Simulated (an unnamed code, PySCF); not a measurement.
# What PBE and CCSD(T) cost for C2H8OSi2

C2H8OSi2 (SMILES O[SiH2]C=C[SiH3]) has 13 atoms, and is taken here as neutral and with spin multiplicity 1. A run at the CCSD(T)/def2-TZVPP level (289 basis functions) took 3.9 min in the unnamed code, on 4 threads of an Arm Neoverse V1.

Neighbour distances include: Si–O 1.65 Å, Si–C 1.86 to 1.88 Å, C–C 1.34 Å, Si–H 1.48 to 1.49 Å. Single points, computed with the unnamed code. Each one ran with 4 threads of an Arm Neoverse V1.

| Method | Basis | Energy (hartree) | Correlation energy (hartree) | HOMO–LUMO gap (eV) | Dipole (D) | Wall time | Notes |
| --- | --- | --- | --- | --- | --- | --- | --- |
| PBE-D4 | def2-TZVPP (289 functions) | −734.84080 | – | 4.78 | 1.24 | 3.3 s | also forces |
| r²SCAN-D4 | def2-TZVPP (289 functions) | −735.19295 | – | 5.17 | 1.28 | 7.0 s | also forces |
| B3LYP-D4 | def2-TZVPP (289 functions) | −735.40205 | – | 6.43 | 1.31 | 7.5 s | also forces |
| PBE0-D4 | def2-TZVPP (289 functions) | −734.91172 | – | 6.84 | – | 4.1 s |  |
| ωB97X-V | def2-TZVPP (289 functions) | −735.19239 | – | 11.32 | – | 11 s |  |
| B2PLYP | def2-TZVPP (289 functions) | −734.96649 | – | – | – | 7.5 s | 13 frozen orbitals |
| MP2 | def2-QZVPP (551 functions) | −734.13038 | −0.87314 | – | – | 39 s | 13 frozen orbitals |
| CCSD(T) | def2-TZVPP (289 functions) | −734.13593 | −0.90413 | – | – | 3.9 min | 13 frozen orbitals |

With matching settings and hardware, r²SCAN-D4/def2-TZVPP took about 2.2 times as long as PBE-D4/def2-TZVPP, and B3LYP-D4/def2-TZVPP about 2.3 times. No ratio to PBE-D4/def2-TZVPP is drawn for the other higher levels, since the runs differ in settings.

Another geometry was used too. Neighbour distances include: Si–O 1.63 Å, Si–C 1.88 Å, C–C 1.33 Å, Si–H 1.46 to 1.47 Å. TDDFT calculations with polarisability, run with PySCF 2.14.0 (with in-house routines). Settings: def2-SVPD (175 functions); density fitting. Each run used 1 thread of an Arm Neoverse V1.

| Method | Lowest singlet excitation (eV) | HOMO–LUMO gap (eV) | Notes |
| --- | --- | --- | --- |
| BLYP | 5.45 | 4.96 | 6 singlets; Tamm–Dancoff |
| PBE0 | 5.74 | 7.03 | 6 singlets and 2 triplets |

The CCSD(T)/def2-TZVPP run was launched with `dft run in.yaml --threads 4 --pin off --events-out ev --progress --plain --max-ram 10444MiB`.

Times are wall-clock times, each measured once on a host shared with other jobs, which makes it rough. The times of the unnamed code are those of a development build of December 2026. Unless noted, its times include a search for a lower state from other starts. The results hold for the settings shown, and need not be converged.
